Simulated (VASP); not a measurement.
# Sb: results and run times by method

The system is a crystal of composition Sb. A relaxation of cell and atoms at the r²SCAN level (4 atoms, 6×6×4 k mesh) finished in 45 min in VASP, with 1 MPI rank on an Intel Xeon 6975P-C (Granite Rapids).

Starting cell: 4 atoms, space group Cmce, edges of 6.496, 6.496 and 5.169 Å, angles of 90°, 90° and 145°, 31.27 Å³ per atom. Relaxations of cell and atoms, computed with VASP 6.6.1. Settings: plane waves to 600 eV with PAW (Sb); a 6×6×4 k mesh; no spin polarisation.

| Method | Relaxed volume (Å³/atom) | Gap (eV) | Wall time | Hardware |
| --- | --- | --- | --- | --- |
| PBE | 32.68 | – | 19 min | 1 MPI rank, Intel Xeon Platinum 8559C (Emerald Rapids) |
| PBEsol | 29.44 | none | 18 min | 1 MPI rank, AMD EPYC 9R45 (Zen 5) |
| r²SCAN | 33.19 | – | 45 min | 1 MPI rank, Intel Xeon 6975P-C (Granite Rapids) |

No ratio to PBE is drawn for r²SCAN, since the runs differ in hardware. The cell relaxes to 33.19 Å³ per atom with r²SCAN, against 32.68 with PBE. The time of r²SCAN includes a first step with PBE, which took 46 s.

Each step of the r²SCAN run was launched with `mpirun -np 1 vasp_std > vasp.out`.

Each time is the wall time of a single run on a host shared with other jobs, which makes it rough. The results hold for the settings shown, and need not be converged.
